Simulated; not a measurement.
# Ga32P32H at 5 levels of theory: results, times and hardware

The system is a supercell of composition Ga32P32H with a charge of +1 per cell. A run at the HSE06 level (65 atoms, 1×1×1 shifted k mesh) needed 22 s, on one NVIDIA GB200 GPU and 8 threads of an Arm Neoverse V2.

Cell: 65 atoms, edges of 10.877 Å, angles of 90°, 19.80 Å³ per atom. Single points with forces, populations and analysis of states, computed with an electronic-structure code. Settings: a 1×1×1 shifted k mesh; no spin polarisation; symmetry off.

| Method | Basis | Gap (eV) | Largest force (eV/Å) | Wall time | Hardware |
| --- | --- | --- | --- | --- | --- |
| LDA | PAW, 420 eV | 1.63 | 0.069 | 4.9 s | 1 × NVIDIA H100 + 2 threads, AMD EPYC 7R13 (Zen 3) |
| PBE | PAW, 420 eV | 1.78 | 0.187 | 5.0 s | 1 × NVIDIA H100 + 2 threads, AMD EPYC 7R13 (Zen 3) |
| r²SCAN | PAW, 500 eV | 2.06 | 0.384 | 8.5 s | 1 × NVIDIA H100 + 2 threads, AMD EPYC 7R13 (Zen 3) |
| HSE06 | PAW, 420 eV | 2.55 | 0.487 | 22 s | 1 × NVIDIA GB200 + 8 threads, Arm Neoverse V2 |
| PBE0 | PAW, 420 eV | 3.24 | 0.507 | 58 s | 1 × NVIDIA H100 + 2 threads, AMD EPYC 7R13 (Zen 3) |

No ratio to PBE is drawn for r²SCAN, HSE06 or PBE0, because of different hardware or settings or a GPU on a shared host. From PBE to HSE06 the gap goes from 1.78 to 2.55 eV.

The HSE06 run was launched with `dft run in.yaml --threads 8 --pin off --max-ram 118750MiB --runs-dir r --events-out ev --progress --plain --backend cuda --devices 0, --max-vram 170GiB`.

Times are wall-clock times, each measured once on a host shared with other jobs, which makes it rough. Other jobs may have used the GPU too. The program was a development build of December 2026, and later builds may differ in speed. Gaps lie between the cell's highest filled and lowest empty level on the k mesh. Results belong to these settings; their convergence is not shown here.
